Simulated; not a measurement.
Timings for C4Si: PBE, CCSD(T) and more

C4Si has 5 atoms, and is taken here with a charge of −1 and with spin multiplicity 4, which need not be its ground state. A run at the CCSD(T)/def2-TZVPPD level (196 basis functions) took 9.7 min, on 4 threads of an Arm Neoverse V2, building on an earlier run. Every run below took under ten minutes.

Neighbour distances: Si–C 1.81 Å, C–C 1.30 to 1.33 Å. Single points, computed with an electronic-structure code. Settings: unrestricted; no search from other starts. Hardware for each run: 4 threads of an Arm Neoverse V2.

Method     Basis                        Energy (hartree)  Correlation energy (hartree)  Wall time  Notes
LDA        def2-TZVPD (191 functions)   −439.19772        –                             2.9 s      started from an earlier run
PBE-D4     def2-TZVPD (191 functions)   −441.42935        –                             5.0 s      started from an earlier run
r²SCAN-D4  def2-TZVPD (191 functions)   −441.64593        –                             13 s       started from an earlier run
HF         STO-3G (29 functions)        −434.74514        –                             0.40 s
PBE0-D4    def2-TZVPD (191 functions)   −441.44400        –                             8.0 s      started from an earlier run
MP2        def2-TZVPD (191 functions)   −440.85934        −0.60624                      12 s       9 frozen orbitals; started from an earlier run
CCSD(T)    def2-TZVPPD (196 functions)  −440.95409        −0.70093                      9.7 min    9 frozen orbitals; started from an earlier run

No ratio to PBE-D4/def2-TZVPD is drawn for the higher levels, because of different settings or a start from an earlier run. The highest filled level lies above zero in at least one run, where the extra charge is then held only by the finite basis. ⟨S²⟩ of the unrestricted determinant reaches 4.23, against 3.75 for a pure spin state. The T1 diagnostic reaches 0.049, so coupled cluster is less dependable here than usual.

The CCSD(T)/def2-TZVPPD run was launched with:
    dft run in.yaml --threads 4 --pin off --events-out ev --progress --plain --max-ram 4787MiB

Each time is the wall time of a single run on a shared host, where other jobs can slow it. The program was a development build of December 2026, and later builds may differ in speed. Results belong to these settings; their convergence is not shown here.
